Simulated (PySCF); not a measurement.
# The cost of calculations on C4H3Se

C4H3Se (SMILES C#C[CH-]C=[Se]) has 8 atoms, and is taken here with a charge of −1 and with spin multiplicity 1. A run at the PBE0-D3(BJ)/ma-def2-TZVP level (210 basis functions) took 9.2 s in PySCF, on 1 thread of an Intel Xeon at 2.8 GHz. Every run below took under a minute.

Neighbour distances: C–Se 1.85 Å, C–C 1.22 to 1.41 Å, C–H 1.07 to 1.10 Å. Single points, computed with PySCF 2.14.0 (with in-house routines). Settings: ma-def2-TZVP (210 functions); density fitting. Each one ran with 1 thread of an Intel Xeon at 2.8 GHz.

| Method | Energy (hartree) | HOMO–LUMO gap (eV) | Wall time |
| --- | --- | --- | --- |
| BP86-D3(BJ) | −2556.09833 | 2.56 | 22 s |
| PBE0-D3(BJ) | −2555.33656 | 3.76 | 9.2 s |

On like hardware and at like settings, PBE0-D3(BJ) took about 0.42 times as long as BP86-D3(BJ). A ratio under one can come from fewer iterations or a quieter host. The highest filled level lies above zero in at least one run, where the extra charge is then held only by the finite basis.

Times are wall-clock times, each measured once on a host shared with other jobs, which makes it rough. The results hold for the settings shown, and need not be converged.
